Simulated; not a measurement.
# The cost of calculations on SiTe2

SiTe2 has 3 atoms, and is taken here with a charge of +1 and with spin multiplicity 4, which need not be its ground state. A run at the CCSD(T)/def2-TZVPP level (142 basis functions) needed 11 s, on 4 threads of an AMD EPYC 9R45 (Zen 5), building on an earlier run. Every run below took under a minute.

Neighbour distances: Si–Te 2.44 Å. Single points, run with an electronic-structure code. Settings: unrestricted; no search from other starts. Hardware for each run: 4 threads of an AMD EPYC 9R45 (Zen 5).

| Method | Basis | Energy (hartree) | Correlation energy (hartree) | Wall time | Notes |
| --- | --- | --- | --- | --- | --- |
| PBE-D4 | def2-TZVP (137 functions) | −825.12486 | – | 0.70 s | core potential; started from an earlier run |
| r²SCAN-D4 | def2-TZVP (137 functions) | −825.45537 | – | 1.4 s | core potential; started from an earlier run |
| HF | STO-3G (63 functions) | −13379.70518 | – | 0.40 s |  |
| CAM-B3LYP-D4 | def2-TZVP (137 functions) | −825.25169 | – | 1.4 s | core potential; started from an earlier run |
| PBE0-D4 | def2-TZVP (137 functions) | −825.17270 | – | 1.0 s | core potential; started from an earlier run |
| ωB97M-V | def2-TZVP (137 functions) | −825.18430 | – | 7.0 s | core potential; started from an earlier run |
| PBE-QIDH | def2-TZVP (137 functions) | −824.73917 | – | 2.0 s | 13 frozen orbitals; core potential; started from an earlier run |
| MP2 | def2-TZVP (137 functions) | −823.64768 | −0.94374 | 1.0 s | 13 frozen orbitals; core potential; started from an earlier run |
| RPA@PBE | def2-TZVP (137 functions) | −823.92310 | −1.27538 | 1.4 s | 13 frozen orbitals; core potential; started from an earlier run |
| CCSD(T) | def2-TZVPP (142 functions) | −823.65220 | −0.94814 | 11 s | 13 frozen orbitals; core potential; started from an earlier run |

No ratio to PBE-D4/def2-TZVP is drawn for the higher levels, because of different settings or a start from an earlier run. ⟨S²⟩ of the unrestricted determinant reaches 4.13, against 3.75 for a pure spin state.

The CCSD(T)/def2-TZVPP run was launched with `dft run in.yaml --threads 4 --pin off --events-out ev --progress --plain --max-ram 3916MiB`.

Each time is the wall time of a single run on a shared host, where other jobs can slow it. The program was a development build of December 2026, and later builds may differ in speed. Results belong to these settings; their convergence is not shown here.
